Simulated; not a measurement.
# How long does CCSD(T) take for C2H2ClFGe?

C2H2ClFGe (SMILES C#[C][GeH]([F])[Cl]) has 7 atoms, and is taken here as neutral and with spin multiplicity 1. A run at the CCSD(T)/def2-TZVPP level (211 basis functions) finished in 51 s, on 4 threads of an Intel Xeon Platinum 8581C (Emerald Rapids).

Neighbour distances include: Ge–Cl 2.13 Å, Ge–F 1.73 Å, Ge–C 1.88 Å, C–C 1.20 Å. Single points, run with an electronic-structure code. Each one ran with 4 threads of an Intel Xeon Platinum 8581C (Emerald Rapids).

| Method | Basis | Energy (hartree) | Correlation energy (hartree) | HOMO–LUMO gap (eV) | Dipole (D) | Wall time | Notes |
| --- | --- | --- | --- | --- | --- | --- | --- |
| LDA | def2-TZVPP (211 functions) | −2708.56482 | – | 5.72 | – | 0.80 s |  |
| BLYP-D4 | def2-TZVPP (211 functions) | −2714.59724 | – | 5.77 | – | 1.1 s |  |
| B97M-V | def2-TZVPP (211 functions) | −2714.02630 | – | 6.33 | – | 3.5 s |  |
| r²SCAN-D4 | def2-TZVPP (211 functions) | −2714.43987 | – | 6.31 | 2.62 | 2.3 s | also forces |
| HSE06-D4 | def2-TZVPP (211 functions) | −2713.94748 | – | 7.21 | – | 2.0 s |  |
| LC-ωPBE | def2-TZVPP (211 functions) | −2714.04687 | – | 13.09 | – | 1.6 s |  |
| PBE0-D4 | def2-TZVPP (211 functions) | −2713.96309 | – | 7.99 | – | 1.8 s |  |
| PBE-QIDH | def2-TZVPP (211 functions) | −2713.52757 | – | – | – | 3.0 s | 17 frozen orbitals |
| MP2 | def2-QZVPP (390 functions) | −2712.69179 | −1.30659 | – | – | 10 s | 17 frozen orbitals |
| RPA@PBE | def2-TZVPP (211 functions) | −2712.77281 | −1.52307 | – | – | 2.5 s | 17 frozen orbitals |
| CCSD(T) | def2-TZVPP (211 functions) | −2712.36758 | −1.04484 | – | – | 51 s | 17 frozen orbitals |

On like hardware and at like settings, PBE-QIDH/def2-TZVPP took about 2.7 times as long as BLYP-D4/def2-TZVPP, RPA@PBE/def2-TZVPP about 2.3 times and CCSD(T)/def2-TZVPP about 46 times. No ratio to BLYP-D4/def2-TZVPP is drawn for r²SCAN-D4/def2-TZVPP or MP2/def2-QZVPP, since the runs differ in settings.

The CCSD(T)/def2-TZVPP run was launched with `dft run in.yaml --threads 4 --pin off --events-out ev --progress --plain --max-ram 10444MiB`.

Each time is the wall time of a single run on a host shared with other jobs, which makes it rough. The program was a development build of December 2026, and later builds may differ in speed. Unless noted, its times include a search for a lower state from other starts. Results belong to these settings; their convergence is not shown here.
